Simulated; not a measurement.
# The cost of calculations on C5H9B

C5H9B (SMILES BC(C#C)CC) has 15 atoms, and is taken here as neutral and with spin multiplicity 1. A run at the r²SCAN-D4/def2-SVP level (129 basis functions) needed 5.4 s, on 2 threads of an AMD EPYC (Zen 3). Every run below took under ten seconds.

Neighbour distances: C–C 1.20 to 1.53 Å, B–C 1.58 Å, C–H 1.05 to 1.09 Å, B–H 1.17 Å. Single points, run with an electronic-structure code. Each one ran with 2 threads of an AMD EPYC (Zen 3).

| Method | Basis | Energy (hartree) | HOMO–LUMO gap (eV) | Wall time | Notes |
| --- | --- | --- | --- | --- | --- |
| r²SCAN-D4 | def2-SVP (129 functions) | −220.39139 | 4.85 | 5.4 s | no search from other starts |
| HF | STO-3G (39 functions) | −216.54108 | – | 1.1 s |  |

No cost ratio is given, since the runs differ in settings.

The r²SCAN-D4/def2-SVP run was launched with `dft run input.yaml --threads 2 --pin off --max-ram 5220MiB --events-out events.jsonl --progress --plain --runs-dir runs`.

Times are wall-clock times, each measured once on a shared host, where other jobs can slow it. The times of the program are those of a development build of December 2026. Unless noted, its times include a search for a lower state from other starts. Results belong to these settings; their convergence is not shown here.
